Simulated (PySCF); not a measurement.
# Timings for C4H9NOSi: PBE0 and B3LYP

C4H9NOSi (SMILES C[Si](C)(C)N=C=O) has 16 atoms, and is taken here as neutral and with spin multiplicity 1. An NMR calculation at the B3LYP/pcSseg-1 level (171 basis functions) finished in 49 s in PySCF, on 1 thread of an Intel Xeon at 2.5 GHz.

Neighbour distances include: Si–N 1.74 Å, Si–C 1.87 Å, C–O 1.17 Å, C–N 1.19 Å. NMR calculations, run with PySCF 2.14.0 (with in-house routines). Settings: pcSseg-1 (171 functions); density fitting. Each run used 1 thread of an Intel Xeon at 2.5 GHz.
- B3LYP: 49 s; mean C shielding 146.9 ppm, mean H shielding 31.19 ppm, HOMO–LUMO gap 8.61 eV
- PBE0 (also field gradients and fields on a grid): 72 s; mean C shielding 151.7 ppm, mean H shielding 31.06 ppm, HOMO–LUMO gap 9.18 eV

No ratio is drawn from the two times, since the runs differ in settings.

Times are wall-clock times, each measured once on a shared host, where other jobs can slow it. Results belong to these settings; their convergence is not shown here.
